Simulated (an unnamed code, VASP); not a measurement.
# YAgS2: results and run times by method

The system is a crystal of composition YAgS2. A run at the HSE06 level (4 atoms, 4×4×4 k mesh) finished in 41 min in VASP, with 1 MPI rank on an AMD EPYC (Zen 5).

Cell: 4 atoms, space group P4/mmm, edges of 3.939, 3.939 and 5.434 Å, angles of 90°, 21.08 Å³ per atom. Single points with forces and stress, computed with VASP 6.6.1. Settings: no spin polarisation. Each one ran with 1 MPI rank on an AMD EPYC (Zen 5).

| Method | Basis | k mesh | Gap (eV) | Pressure (GPa) | Wall time |
| --- | --- | --- | --- | --- | --- |
| PBE | PAW (Ag, S, Y_sv), 500 eV | 6×6×6 | none | 0.2 | 60 s |
| r²SCAN | PAW (Ag, S, Y_sv), 550 eV | 4×4×4 | none | −0.3 | 1.7 min |
| HSE06 | PAW (Ag, S, Y_sv), 400 eV | 4×4×4 | none | −0.9 | 41 min |

No ratio to PBE is drawn for r²SCAN or HSE06, since the runs differ in settings. The times of r²SCAN and HSE06 include a first step with PBE, which took 25 s and 17 s.

Starting cell: 4 atoms, space group P4/mmm, edges of 3.851, 3.851 and 5.401 Å, angles of 90°, 20.02 Å³ per atom. Relaxation of cell and atoms, run with the unnamed code. Settings: plane waves to 500 eV with PAW; a 6×6×4 k mesh; no spin polarisation; r²SCAN+rVV10. Result: relaxed volume 20.78 Å³/atom, no gap.

Each step of the HSE06 run was launched with `mpirun -np 1 vasp_std > vasp.out`.

Times are wall-clock times, each measured once on a shared host, where other jobs can slow it. The unnamed code was a development build of December 2026. The results hold for the settings shown, and need not be converged.
